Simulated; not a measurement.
# SrPt2As2 at 2 levels of theory: results, times and hardware

The system is a crystal of composition SrPt2As2. A relaxation at fixed volume at the r²SCAN level (20 atoms, 4×8×4 k mesh) needed 4.4 min, on 8 threads of an Intel Xeon 6975P-C (Granite Rapids). Every run below took under five minutes.

Starting cell: 20 atoms, space group P2_1/c, edges of 10.048, 4.539 and 8.981 Å, angles of 90°, 90.4° and 90°, 20.48 Å³ per atom. Relaxation at fixed volume, computed with an electronic-structure code. Settings: plane waves to 500 eV with PAW; a 4×8×4 k mesh; no spin polarisation. r²SCAN took 4.4 min on 8 threads of an Intel Xeon 6975P-C (Granite Rapids). Result: no gap.

Starting cell: 20 atoms, space group P2_1/c, edges of 10.094, 4.526 and 8.998 Å, angles of 90°, 90.8° and 90°, 20.55 Å³ per atom. Relaxation of cell and atoms, computed with an electronic-structure code. Settings: plane waves to 420 eV with PAW; a 4×8×4 k mesh; no spin polarisation. PBE took 4.7 min on 8 threads of an Intel Xeon Platinum 8259CL (Cascade Lake). Result: relaxed volume 20.48 Å³/atom, no gap.

The r²SCAN run was launched with `dft run input.yaml --threads 8 --pin off --max-ram 22528MiB --backend cpu --events-out ev --progress --plain --runs-dir out`.

Each time is the wall time of a single run on a host shared with other jobs, which makes it rough. The program was a development build of December 2026, and later builds may differ in speed. The results hold for the settings shown, and need not be converged.
